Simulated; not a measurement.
# How long does HSE06 take for Zn33Se31?

The system is a supercell of composition Zn33Se31. A run at the HSE06 level (64 atoms, 1×1×1 shifted k mesh) needed 42 s, on one NVIDIA GB200 GPU and 8 threads of an Arm Neoverse V2. Every run below took under a minute.

Cell: 64 atoms, edges of 11.267 Å, angles of 90°, 22.35 Å³ per atom. Single point with forces, populations and analysis of states, run with an electronic-structure code. Settings: plane waves to 420 eV with PAW; a 1×1×1 shifted k mesh; no spin polarisation; symmetry off. HSE06 took 42 s on one NVIDIA GB200 GPU and 8 threads of an Arm Neoverse V2. Result: gap 1.01 eV, largest force 0.132 eV/Å.

Starting cell: 64 atoms, edges of 11.267 Å, angles of 90°, 22.35 Å³ per atom. Its atoms' positions may differ from those above. Relaxation of the atoms, computed with an electronic-structure code. Further output: populations. Settings: plane waves to 420 eV with PAW; a 1×1×1 shifted k mesh; no spin polarisation; symmetry off. PBEsol took 5.8 s on one NVIDIA GB200 GPU and 8 threads of an Arm Neoverse V2. Result: gap 0.54 eV.

The HSE06 run was launched with `dft run in.yaml --threads 8 --pin off --max-ram 118750MiB --runs-dir r --events-out ev --progress --plain --backend cuda --devices 0, --max-vram 170GiB`.

Times are wall-clock times, each measured once on a shared host, where other jobs can slow it. Other jobs may have used the GPU too. The times of the program are those of a development build of December 2026. Gaps lie between the cell's highest filled and lowest empty level on the k mesh. Results belong to these settings; their convergence is not shown here.
